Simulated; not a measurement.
# The cost of calculations on BGeSiH5

BGeSiH5 (SMILES [BH2][Ge][SiH3]) has 8 atoms, and is taken here as neutral and with spin multiplicity 1. A run at the r²SCAN-D4/def2-SVP level (89 basis functions) took 1.4 s, on 2 threads of an Arm Neoverse V2.

Neighbour distances: Ge–Si 2.42 Å, B–Ge 1.98 Å, Si–H 1.47 Å, B–H 1.18 Å. Single points, computed with an electronic-structure code. Hardware for each run: 2 threads of an Arm Neoverse V2.
- r²SCAN-D4 (def2-SVP, 89 functions; no search from other starts): 1.4 s; energy −2393.85443 hartree
- HF (STO-3G, 37 functions): 0.14 s; energy −2364.56317 hartree

No ratio is drawn from the two times, since the runs differ in settings.

The r²SCAN-D4/def2-SVP run was launched with `dft run input.yaml --threads 2 --pin off --max-ram 4350MiB --events-out events.jsonl --progress --plain --runs-dir runs`.

Times are wall-clock times, each measured once on a host shared with other jobs, which makes it rough. The program was a development build of December 2026, and later builds may differ in speed. Unless noted, its times include a search for a lower state from other starts. The results hold for the settings shown, and need not be converged.
